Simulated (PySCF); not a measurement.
# The cost of calculations on C6H8FO2

C6H8FO2 (SMILES CCC(F)=C(C)C(=O)[O-]) has 17 atoms, and is taken here with a charge of −1 and with spin multiplicity 1. A TDDFT calculation at the PBE0/def2-SVPD level (253 basis functions) needed 59 s in PySCF, on 1 thread of an Arm Neoverse V2. Every run below took under five minutes.

Neighbour distances: C–F 1.38 Å, C–O 1.23 Å, C–C 1.32 to 1.59 Å, C–H 1.09 Å. TDDFT calculation with polarisability and fields on a grid, run with PySCF 2.14.0 (with in-house routines). Settings: def2-SVPD (253 functions); density fitting. PBE0 (6 singlets and 2 triplets) took 59 s on 1 thread of an Arm Neoverse V2. Result: lowest singlet excitation 4.41 eV, HOMO–LUMO gap 5.15 eV.

Neighbour distances: C–F 1.38 Å, C–O 1.23 Å, C–C 1.32 to 1.59 Å, C–H 1.09 Å. TDDFT calculation with polarisability, computed with PySCF 2.14.0 (with in-house routines). Settings: def2-SVPD (253 functions); density fitting. PW91 (3 singlets and 5 triplets) took 82 s on 1 thread of an Arm Neoverse N1. Result: lowest singlet excitation 2.97 eV, HOMO–LUMO gap 2.94 eV.

Times are wall-clock times, each measured once on a shared host, where other jobs can slow it. Results belong to these settings; their convergence is not shown here.
